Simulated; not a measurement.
# C6H7 at 3 levels of theory: results, times and hardware

C6H7 (SMILES C=Cc1c[c+]1C) has 13 atoms, and is taken here with a charge of +1 and with spin multiplicity 1. A run at the CCSD(T)/def2-SVP level (119 basis functions) finished in 14 s, on 2 threads of an Intel Xeon at 2.7 GHz. Every run below took under a minute.

Neighbour distances: C–C 1.35 to 1.46 Å, C–H 1.09 to 1.10 Å. Single points, run with an electronic-structure code. Each run used 2 threads of an Intel Xeon at 2.7 GHz.
- MP2 (def2-TZVPP, 284 functions; 6 frozen orbitals): 14 s; energy −231.96614 hartree, correlation energy −0.90958 hartree
- CCSD(T) (def2-SVP, 119 functions; 6 frozen orbitals): 14 s; energy −231.64097 hartree, correlation energy −0.84021 hartree

No ratio is drawn from the two times, since the runs differ in settings.

Another geometry was used too. Neighbour distances: C–C 1.34 to 1.44 Å, C–H 1.07 to 1.10 Å. Single point, run with an electronic-structure code. Settings: def2-SVP (119 functions); no search from other starts. r²SCAN-D4 took 1.8 s on 2 threads of an Intel Xeon at 2.7 GHz. Result: energy −232.17862 hartree.

The CCSD(T)/def2-SVP run was launched with `dft run input.yaml --threads 2 --pin off --max-ram 4350MiB --events-out events.jsonl --progress --plain --runs-dir runs`.

Each time is the wall time of a single run on a shared host, where other jobs can slow it. The times of the program are those of a development build of December 2026. Unless noted, its times include a search for a lower state from other starts. The results hold for the settings shown, and need not be converged.
